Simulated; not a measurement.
# How long does HSE06 take for SiO2?

The system is a sheet of composition SiO2. A run at the HSE06 level (3 atoms, 6×6×1 k mesh) needed 2.7 min, on 1 thread of an Intel Xeon Platinum 8488C (Sapphire Rapids). Every run below took under five minutes.

Cell: 3 atoms, edges of 2.698, 2.698 and 27.867 Å, angles of 90°, 90° and 120°. Single points with forces, stress, bands on a path, DOS, populations and fields on a grid, computed with an electronic-structure code. Settings: plane waves to 420 eV with PAW; no spin polarisation. Each run used 1 thread of an Intel Xeon Platinum 8488C (Sapphire Rapids).
- PBE (12×12×1 mesh; also Bader charges): 30 s; gap 6.60 eV, largest force 0.000 eV/Å
- HSE06 (6×6×1 mesh): 2.7 min; gap 8.56 eV, largest force 0.724 eV/Å

No ratio is drawn from the two times, since the runs differ in settings.

The HSE06 run was launched with `dft run input.yaml --threads 1 --pin off --max-ram 2560MiB --backend cpu --events-out ev --progress --plain --runs-dir out`.

Times are wall-clock times, each measured once on a host shared with other jobs, which makes it rough. The times of the program are those of a development build of December 2026. Gaps are read on the k mesh, which can miss the band edges. Results belong to these settings; their convergence is not shown here.
